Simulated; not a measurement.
# Timings for CH2OSe2: LDA, CCSD(T) and more

CH2OSe2 (SMILES OC1[Se][Se]1) has 6 atoms, and is taken here as neutral and with spin multiplicity 1. A run at the CCSD(T)/def2-TZVPP level (186 basis functions) finished in 79 s, on 4 threads of an Arm Neoverse V2. Every run below took under five minutes.

Neighbour distances include: Se–Se 2.35 Å, C–Se 1.92 to 1.98 Å, C–O 1.36 Å, O–H 0.96 Å. Single points, run with an electronic-structure code. Each one ran with 4 threads of an Arm Neoverse V2.

| Method | Basis | Energy (hartree) | Correlation energy (hartree) | HOMO–LUMO gap (eV) | Dipole (D) | Wall time | Notes |
| --- | --- | --- | --- | --- | --- | --- | --- |
| LDA | def2-TZVPP (186 functions) | −4909.95077 | – | 1.70 | – | 0.90 s |  |
| BLYP-D4 | def2-TZVPP (186 functions) | −4917.73279 | – | 1.72 | – | 1.6 s |  |
| B97M-V | def2-TZVPP (186 functions) | −4916.76846 | – | 2.33 | – | 6.5 s |  |
| r²SCAN-D4 | def2-TZVPP (186 functions) | −4917.59068 | – | 2.06 | 2.50 | 3.7 s | also forces |
| HSE06-D4 | def2-TZVPP (186 functions) | −4916.98509 | – | 2.93 | – | 2.7 s |  |
| PBE0-D4 | def2-TZVPP (186 functions) | −4916.98417 | – | 3.69 | – | 2.3 s |  |
| ωB97X-V | def2-TZVPP (186 functions) | −4917.18575 | – | 8.00 | – | 6.0 s |  |
| PBE-QIDH | def2-TZVPP (186 functions) | −4916.32513 | – | – | – | 4.6 s | 20 frozen orbitals |
| MP2 | def2-QZVPP (352 functions) | −4915.27927 | −1.58214 | – | – | 15 s | 20 frozen orbitals |
| RPA@PBE | def2-TZVPP (186 functions) | −4914.95271 | −1.41451 | – | – | 3.5 s | 20 frozen orbitals |
| CCSD(T) | def2-TZVPP (186 functions) | −4914.58921 | −0.99213 | – | – | 79 s | 20 frozen orbitals |

On like hardware and at like settings, PBE-QIDH/def2-TZVPP took about 2.9 times as long as BLYP-D4/def2-TZVPP, RPA@PBE/def2-TZVPP about 2.2 times and CCSD(T)/def2-TZVPP about 51 times. No ratio to BLYP-D4/def2-TZVPP is drawn for r²SCAN-D4/def2-TZVPP or MP2/def2-QZVPP, since the runs differ in settings.

The CCSD(T)/def2-TZVPP run was launched with `dft run in.yaml --threads 4 --pin off --events-out ev --progress --plain --max-ram 10444MiB`.

Times are wall-clock times, each measured once on a host shared with other jobs, which makes it rough. The program was a development build of December 2026, and later builds may differ in speed. Unless noted, its times include a search for a lower state from other starts. Results belong to these settings; their convergence is not shown here.
